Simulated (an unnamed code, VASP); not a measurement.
# Timings for TlBi: PBE, HSE06 and more

The system is a crystal of composition TlBi. A run at the HSE06 level (2 atoms, 6×6×6 k mesh) finished in 72 min in VASP, with 1 MPI rank on an Intel Xeon (Emerald Rapids).

Cell: 2 atoms, space group Fm-3m, edges of 4.511 Å, angles of 60°, 32.45 Å³ per atom. Single points, run with VASP 6.6.1. Settings: a 6×6×6 k mesh; no spin polarisation.

| Method | Basis | Gap (eV) | Pressure (GPa) | Wall time | Hardware | Notes |
| --- | --- | --- | --- | --- | --- | --- |
| PBE | PAW (Bi_d, Tl_d), 500 eV | none | 1.5 | 16 s | 1 MPI rank, AMD EPYC (Zen 5) |  |
| r²SCAN | PAW (Bi_d, Tl_d), 550 eV | none | 0.0 | 84 s | 1 MPI rank, Intel Xeon Platinum 8481C (Sapphire Rapids) | also fields on a grid |
| HSE06 | PAW (Bi_d, Tl_d), 400 eV | none | −0.5 | 72 min | 1 MPI rank, Intel Xeon (Emerald Rapids) | also fields on a grid |

No ratio to PBE is drawn for r²SCAN or HSE06, since the runs differ in hardware and settings. The times of r²SCAN and HSE06 include a first step with PBE, which took 20 s and 8.3 s.

Starting cell: 2 atoms, space group Fm-3m, edges of 4.561 Å, angles of 60°, 33.55 Å³ per atom. Relaxation of cell and atoms, computed with the unnamed code. Further output: fields on a grid. Settings: plane waves to 500 eV with PAW; a 6×6×6 k mesh; no spin polarisation; r²SCAN. Result: relaxed volume 32.45 Å³/atom, no gap.

Each step of the HSE06 run was launched with `mpirun -np 1 vasp_std > vasp.out`.

Times are wall-clock times, each measured once on a host shared with other jobs, which makes it rough. Results belong to these settings; their convergence is not shown here.
